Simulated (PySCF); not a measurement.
How long does PBE0 take for C6H9P?

C6H9P (SMILES C=CP(C)C#CC) has 16 atoms, and is taken here as neutral and with spin multiplicity 1. A TDDFT calculation at the PBE0/def2-SVPD level (216 basis functions) needed 36 s in PySCF, on 1 thread of an Arm Neoverse V1. Every run below took under a minute.

Neighbour distances: C–P 1.77 to 1.86 Å, C–C 1.20 to 1.45 Å, C–H 1.08 to 1.09 Å. TDDFT calculations with polarisability, run with PySCF 2.14.0 (with in-house routines). Settings: density fitting. Hardware for each run: 1 thread of an Arm Neoverse V1.

Method     Basis                      Lowest singlet excitation (eV)  HOMO–LUMO gap (eV)  Wall time  Notes
CAM-B3LYP  def2-SVP (147 functions)   5.50                            8.64                28 s       3 singlets and 2 triplets; Tamm–Dancoff
PBE0       def2-SVPD (216 functions)  4.96                            6.02                36 s       6 singlets and 2 triplets

No ratio is drawn from the two times, since the runs differ in settings.

Each time is the wall time of a single run on a shared host, where other jobs can slow it. Results belong to these settings; their convergence is not shown here.
